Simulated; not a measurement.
C6H18N3Sc: results and run times by method

C6H18N3Sc has 28 atoms, and is taken here as neutral and with spin multiplicity 1. A run at the CCSD(T)/def2-TZVPP level (595 basis functions) finished in 6.6 min, on one NVIDIA H100 GPU and 4 threads of an AMD EPYC 7R13 (Zen 3).

Neighbour distances: Sc–N 2.00 Å, Sc–C 3.06 Å, C–N 1.44 Å, C–H 1.10 Å. Single points, computed with an electronic-structure code. Hardware for each run: one NVIDIA H100 GPU and 4 threads of an AMD EPYC 7R13 (Zen 3).

Method        Basis                        Energy (hartree)  Correlation energy (hartree)  HOMO–LUMO gap (eV)  Wall time  Notes
BLYP-D4       def2-TZVPP (595 functions)   −1164.52402       –                             2.42                3.6 s
revPBE-D4     def2-TZVPP (595 functions)   −1164.49781       –                             2.60                6.0 s
B97M-V        def2-TZVPP (595 functions)   −1164.43842       –                             2.84                4.4 s
r²SCAN-D4     def2-TZVPP (595 functions)   −1164.38378       –                             2.99                6.5 s      also forces
CAM-B3LYP-D4  def2-TZVPP (595 functions)   −1164.48676       –                             6.69                6.0 s
HSE06-D4      def2-TZVPP (595 functions)   −1163.95926       –                             3.78                6.0 s
PBE0-D4       def2-TZVPP (595 functions)   −1163.99258       –                             4.55                3.2 s
B2PLYP        def2-TZVPP (595 functions)   −1164.12901       –                             –                   9.5 s      14 frozen orbitals
MP2           def2-QZVPP (1146 functions)  −1163.19856       −2.16306                      –                   23 s       14 frozen orbitals
RPA@PBE       def2-TZVPP (595 functions)   −1164.16263       −3.30342                      –                   8.0 s      14 frozen orbitals
CCSD(T)       def2-TZVPP (595 functions)   −1163.19300       −2.19047                      –                   6.6 min    14 frozen orbitals

No ratio to BLYP-D4/def2-TZVPP is drawn for the higher levels, because of different settings or a GPU on a shared host.

The CCSD(T)/def2-TZVPP run was launched with:
    dft run in.yaml --threads 4 --pin off --events-out ev --progress --plain --max-ram 63488MiB --backend cuda --devices 0, --max-vram 37GiB

Each time is the wall time of a single run on a host shared with other jobs, which makes it rough. Other jobs may have used the GPU too. The times of the program are those of a development build of December 2026. Unless noted, its times include a search for a lower state from other starts. The results hold for the settings shown, and need not be converged.
